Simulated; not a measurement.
# C4H3FN2O at 2 levels of theory: results, times and hardware

C4H3FN2O (SMILES O=Cc1n[nH]cc1F) has 11 atoms, and is taken here as neutral and with spin multiplicity 1. A run at the r²SCAN-D4/def2-SVP level (127 basis functions) finished in 4.2 s, on 2 threads of an Arm Neoverse N1.

Neighbour distances include: C–F 1.33 Å, C–O 1.20 Å, N–N 1.31 Å, C–N 1.33 to 1.35 Å. Single points, run with an electronic-structure code. Each one ran with 2 threads of an Arm Neoverse N1.

| Method | Basis | Energy (hartree) | Wall time | Notes |
| --- | --- | --- | --- | --- |
| r²SCAN-D4 | def2-SVP (127 functions) | −438.20094 | 4.2 s | no search from other starts |
| HF | STO-3G (43 functions) | −430.64872 | 0.47 s |  |

No ratio is drawn from the two times, since the runs differ in settings.

The r²SCAN-D4/def2-SVP run was launched with `dft run input.yaml --threads 2 --pin off --max-ram 4350MiB --events-out events.jsonl --progress --plain --runs-dir runs`.

Times are wall-clock times, each measured once on a host shared with other jobs, which makes it rough. The program was a development build of December 2026, and later builds may differ in speed. Unless noted, its times include a search for a lower state from other starts. The results hold for the settings shown, and need not be converged.
